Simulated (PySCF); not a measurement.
# How long does PBE0 take for C4H3O?

C4H3O (SMILES CC#CC#[O+]) has 8 atoms, and is taken here with a charge of +1 and with spin multiplicity 1. A run at the PBE0-D3(BJ)/def2-TZVP level (173 basis functions) finished in 8.5 s in PySCF, on 1 thread of an Arm Neoverse N1. Every run below took under ten seconds.

Neighbour distances: C–O 1.13 Å, C–C 1.23 to 1.42 Å, C–H 1.11 Å. Single point, run with PySCF 2.14.0 (with in-house routines). Settings: def2-TZVP (173 functions); density fitting. ωB97X-D3(BJ) took 4.5 s on 1 thread of an Arm Neoverse V1. Result: energy −229.23961 hartree, HOMO–LUMO gap 10.89 eV.

Neighbour distances: C–O 1.13 Å, C–C 1.23 to 1.42 Å, C–H 1.11 Å. Single point, run with PySCF 2.14.0 (with in-house routines). Settings: def2-TZVP (173 functions); density fitting. PBE0-D3(BJ) took 8.5 s on 1 thread of an Arm Neoverse N1. Result: energy −228.90615 hartree, HOMO–LUMO gap 6.48 eV.

Each time is the wall time of a single run on a shared host, where other jobs can slow it. The results hold for the settings shown, and need not be converged.
